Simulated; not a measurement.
# Timings for C2H4FSi: PBE, CCSD(T) and more

C2H4FSi (SMILES [CH2+]C(F)=[SiH2]) has 8 atoms, and is taken here with a charge of +1 and with spin multiplicity 1. A run at the CCSD(T)/def2-TZVPP level (191 basis functions) finished in 57 s, on 2 threads of an Intel Xeon Platinum 8259CL (Cascade Lake). Every run below took under a minute.

Neighbour distances include: Si–C 1.81 Å, C–F 1.32 Å, C–C 1.34 Å, Si–H 1.47 Å. Single points, run with an electronic-structure code. Settings: def2-TZVPP (191 functions). Hardware for each run: 2 threads of an Intel Xeon Platinum 8259CL (Cascade Lake).
- PBE-D4: 2.5 s; energy −467.33096 hartree
- r²SCAN-D4: 4.4 s; energy −467.55727 hartree
- B3LYP-D4: 3.7 s; energy −467.70862 hartree
- PBE0-D4: 3.9 s; energy −467.36206 hartree, HOMO–LUMO gap 4.71 eV
- ωB97M-V: 11 s; energy −467.59057 hartree
- CCSD(T) (8 frozen orbitals): 57 s; energy −466.90167 hartree, correlation energy −0.71407 hartree

With matching settings and hardware, r²SCAN-D4 took about 1.8 times as long as PBE-D4, ωB97M-V about 4.3 times and CCSD(T) about 23 times.

The CCSD(T) run was launched with `dft run in.yaml --threads 2 --pin off --events-out ev --progress --plain --max-ram 4352MiB`.

Times are wall-clock times, each measured once on a shared host, where other jobs can slow it. The times of the program are those of a development build of December 2026. Unless noted, its times include a search for a lower state from other starts. The results hold for the settings shown, and need not be converged.
